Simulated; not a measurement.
# Timings for CuSi6: PBE, CCSD(T) and more

CuSi6 has 7 atoms, and is taken here with a charge of +1 and with spin multiplicity 1. A run at the CCSD(T)/def2-SVP level (139 basis functions) needed 12 s, on 4 threads of an Arm Neoverse V2, building on an earlier run. Every run below took under a minute.

Neighbour distances: Cu–Si 2.36 to 2.41 Å, Si–Si 2.34 to 2.45 Å. Single points, computed with an electronic-structure code. Settings: no search from other starts; started from an earlier run. Hardware for each run: 4 threads of an Arm Neoverse V2.
- PBE-D4 (def2-TZVP, 267 functions; also forces): 6.0 s; energy −3376.19417 hartree, HOMO–LUMO gap 1.62 eV
- B97M-V (def2-TZVP, 267 functions): 19 s; energy −3376.48879 hartree, HOMO–LUMO gap 1.91 eV
- r²SCAN-D4 (def2-TZVP, 267 functions): 13 s; energy −3377.09657 hartree, HOMO–LUMO gap 1.82 eV
- HSE06-D4 (def2-TZVP, 267 functions): 10 s; energy −3376.26550 hartree, HOMO–LUMO gap 2.31 eV
- PBE0-D4 (def2-TZVP, 267 functions): 13 s; energy −3376.30419 hartree, HOMO–LUMO gap 3.04 eV
- CCSD(T) (def2-SVP, 139 functions; 39 frozen orbitals): 12 s; energy −3372.29917 hartree, correlation energy −0.93494 hartree

No ratio to PBE-D4/def2-TZVP is drawn for the higher levels, since the runs differ in settings.

The CCSD(T)/def2-SVP run was launched with `dft run in.yaml --threads 4 --pin off --events-out ev --progress --plain --max-ram 4787MiB`.

Times are wall-clock times, each measured once on a host shared with other jobs, which makes it rough. The times of the program are those of a development build of December 2026. Results belong to these settings; their convergence is not shown here.
